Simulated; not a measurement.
# Timings for CH7LiOSi2: r²SCAN, CCSD(T) and more

CH7LiOSi2 (SMILES [Li][O][SiH](C)[SiH3]) has 12 atoms, and is taken here as neutral and with spin multiplicity 1. A run at the CCSD(T)/def2-SVP level (108 basis functions) took 8.1 s, on 2 threads of an Intel Xeon at 2.7 GHz. Every run below took under ten seconds.

Neighbour distances include: Si–Si 2.36 Å, Si–O 1.62 Å, Si–C 1.89 Å, Li–O 1.61 Å. Single points, computed with an electronic-structure code. Each one ran with 2 threads of an Intel Xeon at 2.7 GHz.
- MP2 (def2-TZVPP, 263 functions; 12 frozen orbitals): 6.0 s; energy −703.00255 hartree, correlation energy −0.71433 hartree
- CCSD(T) (def2-SVP, 108 functions; 12 frozen orbitals): 8.1 s; energy −702.54943 hartree, correlation energy −0.61430 hartree

No cost ratio is given, since the runs differ in settings.

Another geometry was used too. Neighbour distances include: Si–Si 2.30 Å, Si–O 1.60 Å, Si–C 1.91 Å, Li–O 1.60 Å. Single point, run with an electronic-structure code. Settings: def2-SVP (108 functions); no search from other starts. r²SCAN-D4 took 2.2 s on 2 threads of an Intel Xeon at 2.7 GHz. Result: energy −703.73490 hartree.

The CCSD(T)/def2-SVP run was launched with `dft run input.yaml --threads 2 --pin off --max-ram 4350MiB --events-out events.jsonl --progress --plain --runs-dir runs`.

Each time is the wall time of a single run on a shared host, where other jobs can slow it. The times of the program are those of a development build of December 2026. Unless noted, its times include a search for a lower state from other starts. Results belong to these settings; their convergence is not shown here.
